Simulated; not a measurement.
# C5H6FNS: results and run times by method

C5H6FNS (SMILES Cc1csnc1CF) has 14 atoms, and is taken here as neutral and with spin multiplicity 1. A run at the CCSD(T)/def2-SVP level (146 basis functions) took 38 s, on 4 threads of an Arm Neoverse V1. Every run below took under a minute.

Neighbour distances include: N–S 1.67 Å, C–S 1.72 Å, C–F 1.39 Å, C–N 1.32 Å. Single points, computed with an electronic-structure code. Hardware for each run: 4 threads of an Arm Neoverse V1.

| Method | Basis | Energy (hartree) | Correlation energy (hartree) | Wall time | Notes |
| --- | --- | --- | --- | --- | --- |
| MP2 | def2-TZVPP (343 functions) | −745.81158 | −1.43774 | 12 s | 12 frozen orbitals |
| CCSD(T) | def2-SVP (146 functions) | −745.07080 | −1.24354 | 38 s | 12 frozen orbitals |

No ratio is drawn from the two times, since the runs differ in settings.

Another geometry was used too. Neighbour distances include: N–S 1.63 Å, C–S 1.71 Å, C–F 1.38 Å, C–N 1.31 Å. Single point, computed with an electronic-structure code. Settings: def2-SVP (146 functions); no search from other starts. r²SCAN-D4 took 2.4 s on 4 threads of an Arm Neoverse V1. Result: energy −746.31507 hartree.

The CCSD(T)/def2-SVP run was launched with `dft run input.yaml --threads 4 --pin off --max-ram 7830MiB --events-out events.jsonl --progress --plain --runs-dir runs`.

Each time is the wall time of a single run on a host shared with other jobs, which makes it rough. The program was a development build of December 2026, and later builds may differ in speed. Unless noted, its times include a search for a lower state from other starts. The results hold for the settings shown, and need not be converged.
